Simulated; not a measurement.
# Timings for Hg2In2IBr3: PBE and r²SCAN

The system is a crystal of composition Hg2In2IBr3. A run at the r²SCAN level (8 atoms, 6×6×6 k mesh) took 78 s, on 1 thread of an Intel Xeon 6975P-C (Granite Rapids). Every run below took under ten minutes.

Starting cell: 8 atoms, space group Fmm2, edges of 9.216, 7.052 and 7.715 Å, angles of 77.1°, 48.2° and 54.7°, 36.78 Å³ per atom. Relaxation of cell and atoms, run with an electronic-structure code. Settings: plane waves to 420 eV with PAW; a 6×6×6 k mesh; no spin polarisation. PBE took 5.9 min on 1 thread of an Intel Xeon 6975P-C (Granite Rapids). Result: relaxed volume 40.22 Å³/atom, gap 1.51 eV.

Another cell: 8 atoms, space group Fmm2, edges of 9.729, 6.977 and 8.389 Å, angles of 78°, 44.5° and 57.5°, 40.22 Å³ per atom. Single point with forces and stress, computed with an electronic-structure code. Settings: plane waves to 500 eV with PAW; a 6×6×6 k mesh; no spin polarisation. r²SCAN took 78 s on 1 thread of an Intel Xeon 6975P-C (Granite Rapids). Result: gap 1.77 eV, pressure −0.9 GPa, largest force 0.184 eV/Å.

The r²SCAN run was launched with `dft run input.yaml --threads 1 --pin off --max-ram 2560MiB --backend cpu --events-out ev --progress --plain --runs-dir out`.

Each time is the wall time of a single run on a shared host, where other jobs can slow it. The times of the program are those of a development build of December 2026. Gaps are read on the k mesh, which can miss the band edges. The results hold for the settings shown, and need not be converged.
